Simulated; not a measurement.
# C12H22O3Zr: results and run times by method

C12H22O3Zr has 38 atoms, and is taken here as neutral and with spin multiplicity 3, which need not be its ground state. A run at the PBE0-D4/def2-TZVP level (637 basis functions) took 19 s, on one NVIDIA H100 GPU and 2 threads of an AMD EPYC 7R13 (Zen 3). Every run below took under a minute.

Neighbour distances include: Zr–O 1.95 Å, Zr–C 2.54 to 2.56 Å, C–O 1.39 Å, C–C 1.42 to 1.52 Å. Single points, run with an electronic-structure code. Settings: def2-TZVP (637 functions); unrestricted; no search from other starts; density fitting; core potential. Hardware for each run: one NVIDIA H100 GPU and 2 threads of an AMD EPYC 7R13 (Zen 3).
- PBE-D4 (started from an earlier run): 20 s; energy −742.72653 hartree
- r²SCAN-D4 (started from an earlier run): 17 s; energy −743.20355 hartree
- PBE0-D4: 19 s; energy −742.75430 hartree

No ratio to PBE-D4 is drawn for r²SCAN-D4 or PBE0-D4, because of different settings or a start from an earlier run.

The PBE0-D4 run was launched with `dft run in.yaml --threads 2 --pin off --events-out ev --progress --plain --max-ram 32768MiB --backend cuda --devices 0, --max-vram 18GiB`.

Times are wall-clock times, each measured once on a shared host, where other jobs can slow it. Other jobs may have used the GPU too. The times of the program are those of a development build of December 2026. Results belong to these settings; their convergence is not shown here.
